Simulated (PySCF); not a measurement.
# C6H7F at 2 levels of theory: results, times and hardware

C6H7F (SMILES FC1=CCCC=C1) has 14 atoms, and is taken here as neutral and with spin multiplicity 1. An NMR calculation at the PBE0/pcSseg-1 level (154 basis functions) finished in 23 s in PySCF, on 1 thread of an Arm Neoverse V1. Every run below took under a minute.

Neighbour distances: C–F 1.35 Å, C–C 1.33 to 1.53 Å, C–H 1.08 to 1.10 Å. NMR calculation with field gradients and fields on a grid, run with PySCF 2.14.0 (with in-house routines). Settings: pcSseg-1 (154 functions); density fitting. PBE0 took 23 s on 1 thread of an Arm Neoverse V1. Result: mean C shielding 88.1 ppm, mean H shielding 27.86 ppm, HOMO–LUMO gap 5.45 eV.

Another geometry was used too. Neighbour distances: C–F 1.34 Å, C–C 1.33 to 1.54 Å, C–H 1.08 to 1.10 Å. NMR calculation, run with PySCF 2.14.0 (with in-house routines). Settings: pcSseg-1 (154 functions); density fitting; continuum solvent, methanol. revPBE took 9.4 s on 1 thread of an Arm Neoverse V1. Result: mean C shielding 85.7 ppm, mean H shielding 27.69 ppm, HOMO–LUMO gap 3.47 eV.

Each time is the wall time of a single run on a host shared with other jobs, which makes it rough. The results hold for the settings shown, and need not be converged.
